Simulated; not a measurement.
# Si3H5F2: results and run times by method

Si3H5F2 (SMILES F[SiH2][SiH](F)[SiH2+]) has 10 atoms, and is taken here with a charge of +1 and with spin multiplicity 1. A run at the r²SCAN-D4/def2-SVP level (107 basis functions) took 2.4 s, on 2 threads of an Intel Xeon Platinum 8259CL (Cascade Lake). Every run below took under ten seconds.

Neighbour distances: Si–Si 2.36 to 2.39 Å, Si–F 1.61 Å, Si–H 1.45 to 1.47 Å. Single points, computed with an electronic-structure code. Each one ran with 2 threads of an Intel Xeon Platinum 8259CL (Cascade Lake).

| Method | Basis | Energy (hartree) | HOMO–LUMO gap (eV) | Wall time | Notes |
| --- | --- | --- | --- | --- | --- |
| r²SCAN-D4 | def2-SVP (107 functions) | −1070.32554 | 2.28 | 2.4 s | no search from other starts |
| HF | STO-3G (42 functions) | −1055.63007 | – | 0.44 s |  |

No cost ratio is given, since the runs differ in settings.

The r²SCAN-D4/def2-SVP run was launched with `dft run input.yaml --threads 2 --pin off --max-ram 4350MiB --events-out events.jsonl --progress --plain --runs-dir runs`.

Each time is the wall time of a single run on a host shared with other jobs, which makes it rough. The times of the program are those of a development build of December 2026. Unless noted, its times include a search for a lower state from other starts. The results hold for the settings shown, and need not be converged.
